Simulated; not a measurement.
# GaSiH4OF at 7 levels of theory: results, times and hardware

GaSiH4OF has 8 atoms, and is taken here with a charge of −1 and with spin multiplicity 2. A run at the MP2/def2-SVP level (98 basis functions) took 3.6 s, on 1 thread of an Intel Xeon Platinum 8259CL (Cascade Lake). Every run below took under a minute.

Neighbour distances include: Ga–F 1.83 Å, Ga–O 1.90 Å, Si–O 1.62 Å, Ga–H 1.63 Å. Single points, run with an electronic-structure code. Settings: def2-SVP (98 functions); unrestricted. Hardware for each run: 1 thread of an Intel Xeon Platinum 8259CL (Cascade Lake).

| Method | Energy (hartree) | Correlation energy (hartree) | Wall time | Notes |
| --- | --- | --- | --- | --- |
| PBE | −2390.83459 | – | 3.9 s |  |
| r²SCAN | −2391.35454 | – | 8.7 s |  |
| HF | −2388.45067 | – | 3.0 s |  |
| B3LYP | −2391.53661 | – | 6.3 s |  |
| PBE0-D4 | −2390.91357 | – | 6.3 s |  |
| ωB97M-V | −2391.27948 | – | 22 s |  |
| MP2 | −2389.13783 | −0.68716 | 3.6 s | 16 frozen orbitals |

No ratio to PBE is drawn for the higher levels, because of searches for a lower state.

The MP2 run was launched with `dft run in.yaml --threads 1 --pin off --max-ram 3480MiB --events-out events.jsonl --progress --plain --runs-dir runs`.

Each time is the wall time of a single run on a shared host, where other jobs can slow it. The program was a development build of December 2026, and later builds may differ in speed. Unless noted, its times include a search for a lower state from other starts. Results belong to these settings; their convergence is not shown here.
